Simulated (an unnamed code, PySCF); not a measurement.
# What PBE and CCSD(T) cost for CHAlN

CHAlN has 4 atoms, and is taken here as neutral and with spin multiplicity 2. A run at the CCSD(T)/def2-TZVPP level (118 basis functions) needed 26 s in the unnamed code, on 1 thread of an Arm Neoverse V2.

Neighbour distances: Al–C 1.95 Å, C–N 1.16 Å, Al–H 1.59 Å. Single points, computed with PySCF 2.14.0. Settings: aug-cc-pVDZ (82 functions); unrestricted. Each run used 1 thread of an Arm Neoverse V1.

| Method | Energy (hartree) | Correlation energy (hartree) | Dipole (D) | Notes |
| --- | --- | --- | --- | --- |
| PBE | −335.58662 | – | 3.56 |  |
| r²SCAN | −335.75600 | – | 3.65 |  |
| B3LYP | −335.85989 | – | 3.73 |  |
| PBE0 | −335.60999 | – | 3.69 |  |
| ωB97M-V | −335.79399 | – | 3.83 |  |
| B2PLYP | −335.63739 | – | – | 7 frozen orbitals |
| CCSD(T) | −335.16099 | −0.36265 | – | 7 frozen orbitals |

No ratio to PBE is drawn for the higher levels, since the runs differ in settings.

Neighbour distances: Al–C 1.95 Å, C–N 1.16 Å, Al–H 1.59 Å. Single points, run with the unnamed code. Settings: def2-TZVPP (118 functions); unrestricted. Each one ran with 1 thread of an Arm Neoverse V2.

| Method | Energy (hartree) | Correlation energy (hartree) | Wall time | Notes |
| --- | --- | --- | --- | --- |
| PBE | −335.62138 | – | 2.4 s |  |
| r²SCAN | −335.78964 | – | 6.9 s |  |
| HF | −334.82775 | – | 3.9 s |  |
| ωB97M-V | −335.82510 | – | 11 s |  |
| MP2 | −335.21488 | −0.38713 | 3.3 s | 7 frozen orbitals |
| CCSD(T) | −335.24711 | −0.41936 | 26 s | 7 frozen orbitals |

No ratio to PBE is drawn for the higher levels, because of different settings or searches for a lower state. MP2 gives 92 % of the correlation energy of CCSD(T).

The CCSD(T)/def2-TZVPP run was launched with `dft run input.yaml --threads 1 --pin off --max-ram 3480MiB --events-out events.jsonl --progress --plain --runs-dir runs`.

Times are wall-clock times, each measured once on a host shared with other jobs, which makes it rough. The times of the unnamed code are those of a development build of December 2026. Unless noted, its times include a search for a lower state from other starts. The results hold for the settings shown, and need not be converged.
